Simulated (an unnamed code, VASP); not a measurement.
# MgAg2GeSe4: PBEsol and r²SCAN

The system is a crystal of composition MgAg2GeSe4. A relaxation of cell and atoms at the r²SCAN+rVV10 level (8 atoms, 6×6×6 k mesh) took 2.4 min in the unnamed code, on 4 threads of an Arm Neoverse V1.

Starting cell: 8 atoms, space group I-42m, edges of 7.228 Å, angles of 132.3°, 132.3° and 69.7°, 25.31 Å³ per atom. Relaxation of cell and atoms, computed with the unnamed code. Settings: plane waves to 500 eV with PAW; a 6×6×6 k mesh; no spin polarisation. r²SCAN+rVV10 took 2.4 min on 4 threads of an Arm Neoverse V1. Result: relaxed volume 25.49 Å³/atom, gap 0.59 eV.

The cell is the same as at the start above. Single point with forces and stress, computed with VASP 6.6.1. Settings: plane waves to 520 eV with PAW (Ag, Ge_d, Mg, Se); a 6×6×6 k mesh; no spin polarisation; PBEsol with 1 MPI rank on an Intel Xeon (Emerald Rapids). Result: gap 0.09 eV, pressure 0.0 GPa, largest force 0.011 eV/Å.

The r²SCAN+rVV10 run was launched with `dft run input.yaml --threads 4 --pin off --max-ram 4608MiB --backend cpu --events-out ev --progress --plain --runs-dir out`.

Times are wall-clock times, each measured once on a shared host, where other jobs can slow it. The times of the unnamed code are those of a development build of December 2026. Gaps are read on the k mesh, which can miss the band edges. The results hold for the settings shown, and need not be converged.
